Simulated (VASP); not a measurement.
# The cost of calculations on UTe

The system is a crystal of composition UTe. A run at the HSE06 level (4 atoms, 4×2×4 k mesh) finished in 30 min in VASP, with 4 MPI ranks on an Intel Xeon Platinum 8375C (Ice Lake).

Cell: 4 atoms, space group Fm-3m, edges of 4.350, 8.700 and 4.350 Å, angles of 60°, 29.10 Å³ per atom. Single point with populations, run with VASP 6.6.1. Settings: plane waves to 400 eV with PAW (Te, U); a 4×2×4 k mesh; spin-polarised. HSE06 took 30 min with 4 MPI ranks on an Intel Xeon Platinum 8375C (Ice Lake). Result: no gap, pressure 6.4 GPa, net moment 6.73 μB.

The time of HSE06 includes a first step with PBE, which took 33 s.

Another cell: 2 atoms, space group Fm-3m, edges of 4.358 Å, angles of 60°, 29.26 Å³ per atom. Single point with populations, run with VASP 6.6.1. Settings: plane waves to 500 eV with PAW (Te, U); a 9×9×9 k mesh; spin-polarised. PBE took 45 s with 1 MPI rank on an Intel Xeon Platinum 8488C (Sapphire Rapids). Result: no gap, pressure −0.4 GPa, net moment 3.00 μB.

Each step of the HSE06 run was launched with `mpirun -np 4 vasp_std > vasp.out`.

Each time is the wall time of a single run on a shared host, where other jobs can slow it. Some runs may not have reached the lowest state. Results belong to these settings; their convergence is not shown here.
